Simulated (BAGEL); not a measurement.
# CH5AlFS: results and run times by method

CH5AlFS (SMILES C[S][AlH2-][F]) has 9 atoms, and is taken here with a charge of −1 and with spin multiplicity 1. A run at the B3LYP/def2-SVP level (89 basis functions) took 11 s in BAGEL, on 1 thread of an Arm Neoverse V2.

Neighbour distances include: Al–S 2.30 Å, C–S 1.82 Å, Al–F 1.69 Å, Al–H 1.57 to 1.59 Å. Single points, computed with BAGEL 1.2.2. Settings: def2-SVP (89 functions); density fitting with qzvpp-jkfit. Hardware for each run: 1 thread of an Arm Neoverse V2.
- HF: 1.9 s; energy −779.49335 hartree, HOMO–LUMO gap 12.96 eV
- B3LYP: 11 s; energy −781.46244 hartree, HOMO–LUMO gap 6.53 eV
- PBE0: 10 s; energy −781.01935 hartree, HOMO–LUMO gap 7.11 eV

No ratio to HF is drawn for B3LYP or PBE0, because of a very short run.

The B3LYP run was launched with `BAGEL_NUM_THREADS=1 BAGEL input.json > input.out`.

Times are wall-clock times, each measured once on a host shared with other jobs, which makes it rough. Results belong to these settings; their convergence is not shown here.
